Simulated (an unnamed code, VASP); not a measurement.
# SrGa2H2 at 2 levels of theory: results, times and hardware

The system is a crystal of composition SrGa2H2. A run at the PBE0 level (5 atoms, 3×3×2 k mesh) needed 14 min in VASP, with 1 MPI rank on an AMD EPYC 9R14 (Zen 4).

Starting cell: 5 atoms, space group P-3m1, edges of 4.430, 4.430 and 4.739 Å, angles of 90°, 90° and 60°, 16.11 Å³ per atom. Relaxation of cell and atoms, computed with the unnamed code. Further output: DOS, Bader charges, populations and fields on a grid. Settings: plane waves to 500 eV with fully relativistic PAW; a 5×5×4 k mesh; noncollinear spin; started from an earlier run; r²SCAN+SOC. Result: relaxed volume 15.60 Å³/atom, no gap.

Another cell: 5 atoms, space group P-3m1, edges of 4.391, 4.391 and 4.750 Å, angles of 90°, 90° and 60°, 15.86 Å³ per atom. Single point with forces and stress, computed with VASP 6.6.1. Settings: plane waves to 400 eV with PAW (Ga_d, H, Sr_sv); a 3×3×2 k mesh; no spin polarisation. PBE0 took 14 min with 1 MPI rank on an AMD EPYC 9R14 (Zen 4). Result: no gap, pressure 0.5 GPa, largest force 0.507 eV/Å.

The forces show that the atoms are well away from equilibrium. The time of PBE0 includes a first step with PBE, which took 10 s.

Each step of the PBE0 run was launched with `mpirun -np 1 vasp_std > vasp.out`.

Times are wall-clock times, each measured once on a shared host, where other jobs can slow it. The 3×3×2 mesh is coarse, and a denser one would cost more. Results belong to these settings; their convergence is not shown here.
